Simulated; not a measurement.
Timings for YS: PBE, RPA@PBE and more

YS has 2 atoms, and is taken here as neutral and with spin multiplicity 6, which need not be its ground state. A run at the RPA@PBE/def2-TZVPP level (98 basis functions) finished in 18 s, on one NVIDIA H100 GPU and 2 threads of an AMD EPYC 7R13 (Zen 3).

Neighbour distances: Y–S 2.55 Å. Single points, computed with an electronic-structure code. Settings: def2-TZVPP (98 functions); unrestricted; core potential.

Method   Energy (hartree)  Correlation energy (hartree)  Dipole (D)  Wall time  Hardware                                            Notes
PBE      −436.11742        –                             –           6.5 s      1 × NVIDIA H100 + 2 threads, AMD EPYC 7R13 (Zen 3)
r²SCAN   −436.27728        –                             2.20        16 s       1 × NVIDIA H100 + 2 threads, AMD EPYC 7R13 (Zen 3)  also forces
HF       −435.26993        –                             –           18 s       1 thread, AMD EPYC 7R13 (Zen 3)
B3LYP    −436.31205        –                             –           8.5 s      1 × NVIDIA H100 + 2 threads, AMD EPYC 7R13 (Zen 3)
PBE0     −436.13724        –                             2.44        8.0 s      1 × NVIDIA H100 + 2 threads, AMD EPYC 7R13 (Zen 3)  also forces
r²SCANh  −436.26574        –                             –           16 s       1 × NVIDIA H100 + 2 threads, AMD EPYC 7R13 (Zen 3)
B2PLYP   −436.00782        –                             –           15 s       1 × NVIDIA H100 + 2 threads, AMD EPYC 7R13 (Zen 3)  9 frozen orbitals
RPA@PBE  −435.56698        −0.32540                      –           18 s       1 × NVIDIA H100 + 2 threads, AMD EPYC 7R13 (Zen 3)  9 frozen orbitals

No ratio to PBE is drawn for the higher levels, because of different settings or searches for a lower state.

The RPA@PBE run was launched with:
    dft run in.yaml --threads 2 --pin off --events-out ev --progress --plain --max-ram 15360MiB --backend cuda --devices 0, --max-vram 18GiB

Times are wall-clock times, each measured once on a shared host, where other jobs can slow it. Other jobs may have used the GPU too. The program was a development build of December 2026, and later builds may differ in speed. Unless noted, its times include a search for a lower state from other starts. Results belong to these settings; their convergence is not shown here.
